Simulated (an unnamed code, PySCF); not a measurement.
# Timings for NH2O: PBE, CCSD(T) and more

NH2O has 4 atoms, and is taken here with a charge of +1 and with spin multiplicity 3, which need not be its ground state. A run at the CCSD(T)/def2-QZVPP level (174 basis functions) finished in 7.5 s in the unnamed code, on 4 threads of an Intel Xeon 6975P-C (Granite Rapids).

Neighbour distances: N–O 1.26 Å, N–H 1.01 Å. Single points, computed with the unnamed code. Settings: unrestricted.

| Method | Basis | Energy (hartree) | Correlation energy (hartree) | Wall time | Hardware | Notes |
| --- | --- | --- | --- | --- | --- | --- |
| LDA | cc-pVDZ (38 functions) | −129.70349 | – | 0.48 s | 1 thread, Intel Xeon Platinum 8259CL (Cascade Lake) |  |
| PBE | cc-pVDZ (38 functions) | −130.57138 | – | 1.1 s | 1 thread, Intel Xeon Platinum 8259CL (Cascade Lake) |  |
| r²SCAN | cc-pVDZ (38 functions) | −130.64772 | – | 1.5 s | 1 thread, Intel Xeon Platinum 8259CL (Cascade Lake) |  |
| HF | cc-pVDZ (38 functions) | −130.06753 | – | 0.42 s | 1 thread, Intel Xeon Platinum 8259CL (Cascade Lake) |  |
| B3LYP | cc-pVDZ (38 functions) | −130.70824 | – | 1.3 s | 1 thread, Intel Xeon Platinum 8259CL (Cascade Lake) |  |
| PBE0 | cc-pVDZ (38 functions) | −130.57134 | – | 0.90 s | 1 thread, Intel Xeon Platinum 8259CL (Cascade Lake) |  |
| ωB97M-V | cc-pVDZ (38 functions) | −130.66252 | – | 3.2 s | 1 thread, Intel Xeon Platinum 8259CL (Cascade Lake) |  |
| B2PLYP | cc-pVDZ (38 functions) | −130.59259 | – | 1.8 s | 1 thread, Intel Xeon Platinum 8259CL (Cascade Lake) | 2 frozen orbitals |
| MP2 | cc-pVDZ (38 functions) | −130.35835 | −0.29082 | 1.4 s | 1 thread, Intel Xeon Platinum 8259CL (Cascade Lake) | 2 frozen orbitals; also forces |
| RPA@PBE | cc-pVDZ (38 functions) | −130.53330 | −0.49110 | 0.99 s | 1 thread, Intel Xeon Platinum 8259CL (Cascade Lake) | 2 frozen orbitals |
| CCSD(T) | cc-pVDZ (38 functions) | −130.39290 | −0.32537 | 1.8 s | 1 thread, Intel Xeon Platinum 8259CL (Cascade Lake) | 2 frozen orbitals |
| CCSD(T) | def2-TZVPP (90 functions) | −130.51896 | −0.40436 | 7.0 s | 1 × NVIDIA H100 + 2 threads, AMD EPYC 7R13 (Zen 3) | 2 frozen orbitals |
| CCSD(T) | def2-QZVPP (174 functions) | −130.55239 | −0.43180 | 7.5 s | 4 threads, Intel Xeon 6975P-C (Granite Rapids) | 2 frozen orbitals |
| CCSDT(Q) | cc-pVDZ (38 functions) | −130.39435 | −0.32682 | 20 s | 1 thread, Intel Xeon Platinum 8259CL (Cascade Lake) | 2 frozen orbitals |

No ratio to PBE/cc-pVDZ is drawn for the higher levels, because of different hardware or settings or searches for a lower state. CCSDT(Q)/cc-pVDZ lies 1.45 millihartree below CCSD(T)/cc-pVDZ.

Another geometry was used too. Neighbour distances: N–O 1.26 Å, N–H 1.02 Å. Single points, computed with PySCF 2.14.0 (with in-house routines). Settings: unrestricted.

| Method | Basis | Energy (hartree) | Correlation energy (hartree) | Notes |
| --- | --- | --- | --- | --- |
| r²SCAN-D3(BJ) | ma-def2-TZVP (82 functions) | −130.69373 | – | density fitting |
| HF | jun-cc-pV(T+d)Z (106 functions) | −130.10960 | – | density fitting |
| B3LYP-D3(BJ) | ma-def2-TZVP (82 functions) | −130.75607 | – | density fitting |
| MP2 | jun-cc-pV(T+d)Z (106 functions) | −130.48055 | −0.37090 | 2 frozen orbitals |
| CCSD(T) | jun-cc-pV(T+d)Z (106 functions) | −130.51873 | −0.40909 | 2 frozen orbitals |

No ratio to r²SCAN-D3(BJ)/ma-def2-TZVP is drawn for B3LYP-D3(BJ)/ma-def2-TZVP, MP2/jun-cc-pV(T+d)Z or CCSD(T)/jun-cc-pV(T+d)Z, since the runs differ in hardware or settings. MP2/jun-cc-pV(T+d)Z gives 91 % of the correlation energy of CCSD(T)/jun-cc-pV(T+d)Z.

The CCSD(T)/def2-QZVPP run was launched with `dft run in.yaml --threads 4 --pin off --events-out ev --progress --plain --max-ram 9574MiB`.

Times are wall-clock times, each measured once on a shared host, where other jobs can slow it. Other jobs may have used the GPU too. The times of the unnamed code are those of a development build of December 2026. Unless noted, its times include a search for a lower state from other starts. Results belong to these settings; their convergence is not shown here.
